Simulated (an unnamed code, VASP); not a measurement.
# The cost of calculations on La2Nb3

The system is a crystal of composition La2Nb3. A run at the r²SCAN level (10 atoms, 6×6×6 k mesh) took 60 min in VASP, with 1 MPI rank on an AMD EPYC (Zen 5).

Starting cell: 5 atoms, space group P-3m1, edges of 4.919, 4.919 and 5.205 Å, angles of 90°, 90° and 120°, 21.82 Å³ per atom. Relaxation of cell and atoms, run with the unnamed code. Settings: plane waves to 420 eV with PAW; a 4×4×3 k mesh; no spin polarisation; PBE. Result: relaxed volume 29.99 Å³/atom, no gap.

Another cell: 10 atoms, space group P-3m1, edges of 7.477, 7.477 and 5.474 Å, angles of 90°, 90° and 120°, 26.50 Å³ per atom. Single point with forces, stress and fields on a grid, computed with VASP 6.6.1. Settings: plane waves to 550 eV with PAW (La, Nb_sv); a 6×6×6 k mesh; no spin polarisation. r²SCAN took 60 min with 1 MPI rank on an AMD EPYC (Zen 5). Result: no gap, pressure −0.3 GPa, largest force 0.087 eV/Å.

The time of r²SCAN includes a first step with PBE, which took 21 min.

Each step of the r²SCAN run was launched with `mpirun -np 1 vasp_std > vasp.out`.

Each time is the wall time of a single run on a shared host, where other jobs can slow it. The results hold for the settings shown, and need not be converged.
